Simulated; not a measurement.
# What HF and r²SCAN cost for C2HF2MgO

C2HF2MgO has 7 atoms, and is taken here with a charge of +1 and with spin multiplicity 1. A run at the r²SCAN-D4/def2-SVP level (93 basis functions) took 1.4 s, on 2 threads of an Intel Xeon at 2.7 GHz. Every run below took under ten seconds.

Neighbour distances include: Mg–F 2.38 to 2.40 Å, Mg–C 2.12 to 2.49 Å, C–F 1.36 Å, C–O 1.16 Å. Single points, run with an electronic-structure code. Hardware for each run: 2 threads of an Intel Xeon at 2.7 GHz.
- r²SCAN-D4 (def2-SVP, 93 functions; no search from other starts): 1.4 s; energy −550.96083 hartree
- HF (STO-3G, 35 functions): 0.20 s; energy −542.24083 hartree

No cost ratio is given, since the runs differ in settings.

The r²SCAN-D4/def2-SVP run was launched with `dft run input.yaml --threads 2 --pin off --max-ram 4350MiB --events-out events.jsonl --progress --plain --runs-dir runs`.

Times are wall-clock times, each measured once on a shared host, where other jobs can slow it. The program was a development build of December 2026, and later builds may differ in speed. Unless noted, its times include a search for a lower state from other starts. Results belong to these settings; their convergence is not shown here.
